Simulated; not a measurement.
# How long does RPA@PBE take for C5H6N2O2W?

C5H6N2O2W has 16 atoms, and is taken here as neutral and with spin multiplicity 1. A run at the RPA@PBE/def2-TZVP level (355 basis functions) needed 27 s, on 4 threads of an AMD EPYC 7R43 (Zen 3), building on an earlier run. Every run below took under a minute.

Neighbour distances include: W–N 1.84 Å, W–C 2.37 to 2.43 Å, N–O 1.18 Å, C–C 1.42 to 1.43 Å. Single points, run with an electronic-structure code. Settings: def2-TZVP (355 functions); no search from other starts; core potential; started from an earlier run. Each one ran with 4 threads of an AMD EPYC 7R43 (Zen 3).

| Method | Energy (hartree) | Correlation energy (hartree) | HOMO–LUMO gap (eV) | Dipole (D) | Wall time | Notes |
| --- | --- | --- | --- | --- | --- | --- |
| PBE-D4 | −520.93714 | – | 1.63 | – | 7.0 s |  |
| B97M-V | −521.31375 | – | 1.95 | – | 27 s |  |
| r²SCAN-D4 | −521.18139 | – | 1.86 | – | 13 s |  |
| PBE0-D4 | −520.85025 | – | 3.59 | 4.51 | 19 s | also forces |
| PBE-QIDH | −520.64038 | – | – | – | 24 s | 9 frozen orbitals |
| MP2 | −520.08215 | −2.20017 | – | – | 23 s | 9 frozen orbitals |
| RPA@PBE | −520.93654 | −3.18440 | – | – | 27 s | 9 frozen orbitals |

No ratio to PBE-D4 is drawn for the higher levels, because of different settings or a start from an earlier run.

The RPA@PBE run was launched with `dft run in.yaml --threads 4 --pin off --events-out ev --progress --plain --max-ram 4787MiB`.

Each time is the wall time of a single run on a shared host, where other jobs can slow it. The program was a development build of December 2026, and later builds may differ in speed. Results belong to these settings; their convergence is not shown here.
